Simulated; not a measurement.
# Ag2Se: results and run times by method

Ag2Se has 3 atoms, and is taken here as neutral and with spin multiplicity 3, which need not be its ground state. A run at the RPA@PBE/def2-TZVP level (128 basis functions) needed 4.1 s, on 4 threads of an Arm Neoverse V2, building on an earlier run. Every run below took under a minute.

Neighbour distances: Ag–Ag 2.68 Å, Ag–Se 2.57 Å. Single points, computed with an electronic-structure code. Settings: def2-TZVP (128 functions); unrestricted; core potential; started from an earlier run. Hardware for each run: 4 threads of an Arm Neoverse V2.

| Method | Energy (hartree) | Correlation energy (hartree) | Wall time | Notes |
| --- | --- | --- | --- | --- |
| BLYP-D4 | −2695.53533 | – | 2.7 s | no search from other starts |
| PBE-D4 | −2695.22267 | – | 2.4 s | no search from other starts |
| r²SCAN-D4 | −2695.63891 | – | 7.5 s | no search from other starts |
| HF | −2692.10530 | – | 1.7 s | no search from other starts |
| PBE0-D4 | −2695.25567 | – | 6.0 s |  |
| r²SCAN0-D4 | −2695.54941 | – | 7.5 s | no search from other starts |
| ωB97M-V | −2695.27315 | – | 17 s | no search from other starts |
| B2PLYP | −2694.87422 | – | 6.5 s | 9 frozen orbitals; no search from other starts |
| RPA@PBE | −2693.65246 | −1.62964 | 4.1 s | 9 frozen orbitals; no search from other starts |

No ratio to PBE-D4 is drawn for the higher levels, because of different settings or a start from an earlier run.

The RPA@PBE run was launched with `dft run in.yaml --threads 4 --pin off --events-out ev --progress --plain --max-ram 3916MiB`.

Each time is the wall time of a single run on a host shared with other jobs, which makes it rough. The program was a development build of December 2026, and later builds may differ in speed. Unless noted, its times include a search for a lower state from other starts. The results hold for the settings shown, and need not be converged.
